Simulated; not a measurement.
# The cost of calculations on Ru5

Ru5 has 5 atoms, and is taken here with a charge of +1 and with spin multiplicity 4, which need not be its ground state. A run at the MP2/def2-TZVP level (200 basis functions) took 2.4 min, on 4 threads of an Arm Neoverse N1, building on an earlier run. Every run below took under five minutes.

Neighbour distances: Ru–Ru 2.26 to 3.25 Å. Single points, computed with an electronic-structure code. Settings: def2-TZVP (200 functions); unrestricted; no search from other starts; core potential; started from an earlier run. Each one ran with 4 threads of an Arm Neoverse N1.

| Method | Energy (hartree) | Correlation energy (hartree) | Wall time | Notes |
| --- | --- | --- | --- | --- |
| PBE-D4 | −474.50227 | – | 54 s |  |
| r²SCAN-D4 | −474.49467 | – | 2.6 min |  |
| HF | −470.18940 | – | 1.8 min |  |
| PBE0-D4 | −474.14851 | – | 2.3 min |  |
| MP2 | −472.42292 | −2.23353 | 2.4 min | no frozen orbitals |

No ratio to PBE-D4 is drawn for r²SCAN-D4, PBE0-D4 or MP2, because of a start from an earlier run. ⟨S²⟩ of the unrestricted determinant reaches 9.04, against 3.75 for a pure spin state.

The MP2 run was launched with `dft run in.yaml --threads 4 --pin off --events-out ev --progress --plain --max-ram 4787MiB`.

Times are wall-clock times, each measured once on a shared host, where other jobs can slow it. The program was a development build of December 2026, and later builds may differ in speed. The results hold for the settings shown, and need not be converged.
